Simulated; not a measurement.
# What PBE and PBE0 cost for CuNH3Br

CuNH3Br has 6 atoms, and is taken here with a charge of +1 and with spin multiplicity 2. A run at the PBE0-D4/def2-TZVP level (142 basis functions) took 20 s, on 4 threads of an Arm Neoverse V1, building on an earlier run.

Neighbour distances: Cu–Br 2.21 Å, Cu–N 1.95 Å, N–H 1.02 Å. Single points, run with an electronic-structure code. Settings: def2-TZVP (142 functions); unrestricted; no search from other starts; started from an earlier run. Each one ran with 4 threads of an Arm Neoverse V1.
- PBE-D4: 14 s; energy −4270.35668 hartree
- r²SCAN-D4: 34 s; energy −4270.99284 hartree
- PBE0-D4: 20 s; energy −4270.44013 hartree

No ratio to PBE-D4 is drawn for r²SCAN-D4 or PBE0-D4, because of a start from an earlier run.

The PBE0-D4 run was launched with `dft run in.yaml --threads 4 --pin off --events-out ev --progress --plain --max-ram 3916MiB`.

Each time is the wall time of a single run on a host shared with other jobs, which makes it rough. The program was a development build of December 2026, and later builds may differ in speed. The results hold for the settings shown, and need not be converged.
